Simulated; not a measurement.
# What PBE and CCSD(T) cost for B3As3

B3As3 has 6 atoms, and is taken here with a charge of +1 and with spin multiplicity 2. A run at the CCSD(T)/def2-SVP level (138 basis functions) took 1.8 min, on 4 threads of an Arm Neoverse V2, building on an earlier run. Every run below took under five minutes.

Neighbour distances: As–As 2.56 Å, B–As 1.97 to 2.22 Å, B–B 1.55 to 1.75 Å. Single points, computed with an electronic-structure code. Settings: unrestricted; no search from other starts. Hardware for each run: 4 threads of an Arm Neoverse V2.
- PBE-D4 (def2-TZVP, 237 functions; started from an earlier run): 6.5 s; energy −6780.79257 hartree
- r²SCAN-D4 (def2-TZVP, 237 functions; started from an earlier run): 20 s; energy −6781.82022 hartree
- PBE0-D4 (def2-TZVP, 237 functions): 23 s; energy −6780.98262 hartree
- CCSD(T) (def2-SVP, 138 functions; 30 frozen orbitals; started from an earlier run): 1.8 min; energy −6776.37072 hartree, correlation energy −0.96254 hartree

No ratio to PBE-D4/def2-TZVP is drawn for r²SCAN-D4/def2-TZVP, PBE0-D4/def2-TZVP or CCSD(T)/def2-SVP, because of different settings or a start from an earlier run. ⟨S²⟩ of the unrestricted determinant reaches 0.91, against 0.75 for a pure spin state.

The CCSD(T)/def2-SVP run was launched with `dft run in.yaml --threads 4 --pin off --events-out ev --progress --plain --max-ram 4787MiB`.

Each time is the wall time of a single run on a shared host, where other jobs can slow it. The program was a development build of December 2026, and later builds may differ in speed. The results hold for the settings shown, and need not be converged.
